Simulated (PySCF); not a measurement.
# C8H10O: results and run times by method

C8H10O (SMILES C=C(CC)c1ccco1) has 19 atoms, and is taken here as neutral and with spin multiplicity 1. An NMR calculation at the PBE0/pcSseg-1 level (203 basis functions) needed 39 s in PySCF, on 1 thread of an Intel Xeon Platinum 8375C (Ice Lake).

Neighbour distances: C–O 1.35 to 1.36 Å, C–C 1.34 to 1.53 Å, C–H 1.09 to 1.10 Å. TDDFT calculation with polarisability, run with PySCF 2.14.0 (with in-house routines). Settings: def2-SVPD (263 functions); density fitting; continuum solvent, acetone. CAM-B3LYP (6 singlets) took 72 s on 1 thread of an Intel Xeon Platinum 8375C (Ice Lake). Result: lowest singlet excitation 4.80 eV, HOMO–LUMO gap 7.49 eV.

The geometry is the same as above. NMR calculation with field gradients, run with PySCF 2.14.0 (with in-house routines). Settings: pcSseg-1 (203 functions); density fitting; continuum solvent, acetone. PBE0 took 39 s on 1 thread of an Intel Xeon Platinum 8375C (Ice Lake). Result: mean C shielding 78.6 ppm, mean H shielding 27.17 ppm, HOMO–LUMO gap 5.31 eV.

Each time is the wall time of a single run on a shared host, where other jobs can slow it. The results hold for the settings shown, and need not be converged.
